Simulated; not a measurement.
# C5H9N3: results and run times by method

C5H9N3 (SMILES CC(C)c1cn[nH]n1) has 17 atoms, and is taken here as neutral and with spin multiplicity 3, which need not be its ground state. A run at the PBE0/def2-SVPD level (232 basis functions) finished in 42 s, on 2 threads of an Arm Neoverse V1. Every run below took under a minute.

Neighbour distances include: N–N 1.31 Å, C–N 1.33 Å, C–C 1.41 to 1.53 Å, N–H 1.01 Å. Single point, run with an electronic-structure code. Settings: def2-SVPD (232 functions); unrestricted. PBE0 took 42 s on 2 threads of an Arm Neoverse V1. Result: energy −359.34934 hartree.

Another geometry was used too. Neighbour distances include: N–N 1.31 Å, C–N 1.32 to 1.33 Å, C–C 1.41 to 1.53 Å, N–H 1.01 Å. Single point, computed with an electronic-structure code. Settings: def2-SVP (157 functions); unrestricted; no search from other starts. r²SCAN-D4 took 12 s on 2 threads of an Arm Neoverse V1. Result: energy −359.53276 hartree.

The PBE0/def2-SVPD run was launched with `dft run input.yaml --threads 2 --pin off --max-ram 5220MiB --events-out events.jsonl --progress --plain --runs-dir runs`.

Each time is the wall time of a single run on a shared host, where other jobs can slow it. The program was a development build of December 2026, and later builds may differ in speed. Unless noted, its times include a search for a lower state from other starts. The results hold for the settings shown, and need not be converged.
